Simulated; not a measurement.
# Timings for SiN2S: HF and r²SCAN

SiN2S (SMILES N#[Si]N=S) has 4 atoms, and is taken here as neutral and with spin multiplicity 1. A run at the r²SCAN-D4/def2-SVP level (64 basis functions) took 1.1 s, on 1 thread of an Intel Xeon 6975P-C (Granite Rapids). Every run below took under ten seconds.

Neighbour distances: N–S 1.56 Å, Si–N 1.57 to 1.65 Å. Single points, computed with an electronic-structure code. Each run used 1 thread of an Intel Xeon 6975P-C (Granite Rapids).

| Method | Basis | Energy (hartree) | Wall time | Notes |
| --- | --- | --- | --- | --- |
| r²SCAN-D4 | def2-SVP (64 functions) | −796.58802 | 1.1 s | no search from other starts |
| HF | STO-3G (28 functions) | −785.97430 | 0.24 s |  |

No ratio is drawn from the two times, since the runs differ in settings.

The r²SCAN-D4/def2-SVP run was launched with `dft run input.yaml --threads 1 --pin off --max-ram 2610MiB --events-out events.jsonl --progress --plain --runs-dir runs`.

Times are wall-clock times, each measured once on a host shared with other jobs, which makes it rough. The times of the program are those of a development build of December 2026. Unless noted, its times include a search for a lower state from other starts. Results belong to these settings; their convergence is not shown here.
